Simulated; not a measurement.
What PBE and CCSD(T) cost for C2H4OSi

C2H4OSi has 8 atoms, and is taken here as neutral and with spin multiplicity 1. A run at the CCSD(T)/def2-TZVPP level (191 basis functions) finished in 83 s, on 2 threads of an Arm Neoverse N1.

Neighbour distances include: Si–C 1.67 Å, C–O 1.35 Å, C–C 1.31 Å, Si–H 1.48 Å. Single points, computed with an electronic-structure code. Settings: def2-TZVPP (191 functions). Each one ran with 2 threads of an Arm Neoverse N1.

Method     Energy (hartree)  Correlation energy (hartree)  HOMO–LUMO gap (eV)  Wall time  Notes
PBE-D4     −442.98891        –                             –                   2.9 s
r²SCAN-D4  −443.20247        –                             –                   6.5 s
B3LYP-D4   −443.34688        –                             –                   4.6 s
PBE0-D4    −443.01528        –                             5.25                4.5 s
ωB97M-V    −443.23007        –                             –                   14 s
CCSD(T)    −442.56093        −0.73115                      –                   83 s       8 frozen orbitals

On like hardware and at like settings, r²SCAN-D4 took about 2.2 times as long as PBE-D4, ωB97M-V about 4.8 times and CCSD(T) about 28 times.

The CCSD(T) run was launched with:
    dft run in.yaml --threads 2 --pin off --events-out ev --progress --plain --max-ram 4352MiB

Each time is the wall time of a single run on a host shared with other jobs, which makes it rough. The times of the program are those of a development build of December 2026. Unless noted, its times include a search for a lower state from other starts. The results hold for the settings shown, and need not be converged.
